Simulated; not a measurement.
# C8H16: results and run times by method

C8H16 (SMILES C=C(C)CC(C)(C)C) has 24 atoms, and is taken here as neutral and with spin multiplicity 3, which need not be its ground state. A run at the B3LYP-D4/def2-TZVP level (344 basis functions) needed 36 s, on 4 threads of an Intel Xeon at 2.5 GHz (Skylake/Cascade Lake). Every run below took under a minute.

Neighbour distances: C–C 1.33 to 1.56 Å, C–H 1.08 to 1.09 Å. Single point with forces, computed with an electronic-structure code. Settings: def2-TZVP (344 functions); unrestricted. B3LYP-D4 took 36 s on 4 threads of an Intel Xeon at 2.5 GHz (Skylake/Cascade Lake). Result: energy −314.47496 hartree, dipole 0.39 D.

Another geometry was used too. Neighbour distances: C–C 1.33 to 1.55 Å, C–H 1.08 to 1.10 Å. Single point with forces, run with an electronic-structure code. Settings: aug-cc-pVDZ (328 functions); restricted open-shell. PBE-D3(BJ)-ATM took 11 s on one NVIDIA H100 GPU and 4 threads of an AMD EPYC 7R13 (Zen 3). Result: energy −313.91142 hartree, dipole 0.80 D.

The B3LYP-D4/def2-TZVP run was launched with `dft run input.yaml --threads 4 --pin off --max-ram 11264MiB --backend cpu --events-out ev --progress --plain --runs-dir out`.

Times are wall-clock times, each measured once on a shared host, where other jobs can slow it. Other jobs may have used the GPU too. The program was a development build of December 2026, and later builds may differ in speed. Unless noted, its times include a search for a lower state from other starts. Results belong to these settings; their convergence is not shown here.
